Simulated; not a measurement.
# Hf6TiO16: results and run times by method

The system is a supercell of composition Hf6TiO16 with a charge of −4 per cell. A run at the HSE06 level (23 atoms, 1×1×1 shifted k mesh) took 7.5 s, on one NVIDIA H100 GPU and 2 threads of an AMD EPYC 7R13 (Zen 3). Every run below took under ten seconds.

Cell: 23 atoms, edges of 7.192, 7.352 and 7.330 Å, angles of 58.7°, 60.8° and 60.5°, 11.91 Å³ per atom. Single points with forces, computed with an electronic-structure code. Settings: no spin polarisation. Each one ran with one NVIDIA H100 GPU and 2 threads of an AMD EPYC 7R13 (Zen 3).
- PBE (plane waves to 420 eV with PAW (an earlier set); 2×2×2 shifted mesh): 2.7 s; gap 3.36 eV, largest force 0.460 eV/Å
- r²SCAN (plane waves to 500 eV with PAW (an earlier set); 1×1×1 shifted mesh): 1.8 s; gap 3.73 eV, largest force 0.304 eV/Å
- HSE06 (plane waves to 420 eV with PAW (an earlier set); 1×1×1 shifted mesh): 7.5 s; gap 5.05 eV, largest force 0.490 eV/Å

No ratio to PBE is drawn for r²SCAN or HSE06, since the runs differ in settings.

Times are wall-clock times, each measured once on a host shared with other jobs, which makes it rough. Other jobs may have used the GPU too. The times of the program are those of a development build of December 2026. Gaps lie between the cell's highest filled and lowest empty level on the k mesh. The 1×1×1 mesh is coarse, and a denser one would cost more. The results hold for the settings shown, and need not be converged.
